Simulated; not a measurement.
# The cost of calculations on AlBNH4Cl

AlBNH4Cl (SMILES B[NH][AlH][Cl]) has 8 atoms, and is taken here as neutral and with spin multiplicity 1. A run at the CCSD(T)/def2-TZVP level (160 basis functions) finished in 20 s, on 2 threads of an Intel Xeon Platinum 8259CL (Cascade Lake). Every run below took under a minute.

Neighbour distances include: Al–Cl 2.10 Å, Al–N 1.80 Å, B–N 1.41 Å, Al–H 1.57 Å. Single points, run with an electronic-structure code. Hardware for each run: 2 threads of an Intel Xeon Platinum 8259CL (Cascade Lake).
- PBE0 (def2-TZVPD, 199 functions; also forces): 5.7 s; energy −784.44855 hartree, HOMO–LUMO gap 7.68 eV, dipole 0.38 D
- CCSD(T) (def2-TZVP, 160 functions; 12 frozen orbitals): 20 s; energy −783.70537 hartree, correlation energy −0.63013 hartree

No cost ratio is given, since the runs differ in settings.

Another geometry was used too. Neighbour distances include: Al–Cl 2.02 Å, Al–N 1.81 Å, B–N 1.41 Å, Al–H 1.52 Å. Single point, run with an electronic-structure code. Settings: def2-SVP (84 functions); no search from other starts. r²SCAN-D4 took 1.6 s on 2 threads of an Intel Xeon Platinum 8259CL (Cascade Lake). Result: energy −784.37218 hartree, HOMO–LUMO gap 6.17 eV.

The CCSD(T)/def2-TZVP run was launched with `dft run input.yaml --threads 2 --pin off --max-ram 4350MiB --events-out events.jsonl --progress --plain --runs-dir runs`.

Each time is the wall time of a single run on a shared host, where other jobs can slow it. The times of the program are those of a development build of December 2026. Unless noted, its times include a search for a lower state from other starts. Results belong to these settings; their convergence is not shown here.
